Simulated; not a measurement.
# The cost of calculations on C8H11N

C8H11N (SMILES Cc1cc(C)cc(N)c1) has 20 atoms, and is taken here as neutral and with spin multiplicity 1. A run at the B3LYP-D4/def2-TZVPP level (433 basis functions) took 10 s, on 8 threads of an Intel Xeon at 2.5 GHz (Skylake/Cascade Lake). Every run below took under a minute.

Neighbour distances: C–N 1.39 Å, C–C 1.39 to 1.50 Å, N–H 1.01 Å, C–H 1.09 Å. Single points, run with an electronic-structure code. Settings: def2-TZVPP (433 functions). Each run used 8 threads of an Intel Xeon at 2.5 GHz (Skylake/Cascade Lake).
- LDA: 5.1 s; energy −363.04066 hartree
- PBE-D4: 7.2 s; energy −365.91239 hartree
- r²SCAN-D4: 10 s; energy −366.16621 hartree
- B3LYP-D4: 10 s; energy −366.41791 hartree
- PBE0-D4: 10 s; energy −365.95261 hartree
- ωB97M-V: 25 s; energy −366.21245 hartree

On like hardware and at like settings, r²SCAN-D4 took about 1.4 times as long as PBE-D4, and ωB97M-V about 3.4 times.

The B3LYP-D4 run was launched with `dft run input.yaml --threads 8 --pin off --max-ram 22528MiB --backend cpu --events-out ev --progress --plain --runs-dir out`.

Each time is the wall time of a single run on a shared host, where other jobs can slow it. The times of the program are those of a development build of December 2026. Unless noted, its times include a search for a lower state from other starts. The results hold for the settings shown, and need not be converged.
